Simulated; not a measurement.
# What HF and r²SCAN cost for CH2BSSi

CH2BSSi (SMILES [SiH+]=CB=S) has 6 atoms, and is taken here with a charge of +1 and with spin multiplicity 1. A run at the r²SCAN-D4/def2-SVP level (74 basis functions) finished in 1.6 s, on 1 thread of an Arm Neoverse V2.

Neighbour distances include: B–S 1.60 Å, Si–C 1.75 Å, B–C 1.52 Å, Si–H 1.45 Å. Single points, computed with an electronic-structure code. Each run used 1 thread of an Arm Neoverse V2.

| Method | Basis | Energy (hartree) | Wall time | Notes |
| --- | --- | --- | --- | --- |
| r²SCAN-D4 | def2-SVP (74 functions) | −751.09884 | 1.6 s | no search from other starts |
| HF | STO-3G (30 functions) | −741.39806 | 0.12 s |  |

No cost ratio is given, since the runs differ in settings.

The r²SCAN-D4/def2-SVP run was launched with `dft run input.yaml --threads 1 --pin off --max-ram 2610MiB --events-out events.jsonl --progress --plain --runs-dir runs`.

Times are wall-clock times, each measured once on a host shared with other jobs, which makes it rough. The program was a development build of December 2026, and later builds may differ in speed. Unless noted, its times include a search for a lower state from other starts. The results hold for the settings shown, and need not be converged.
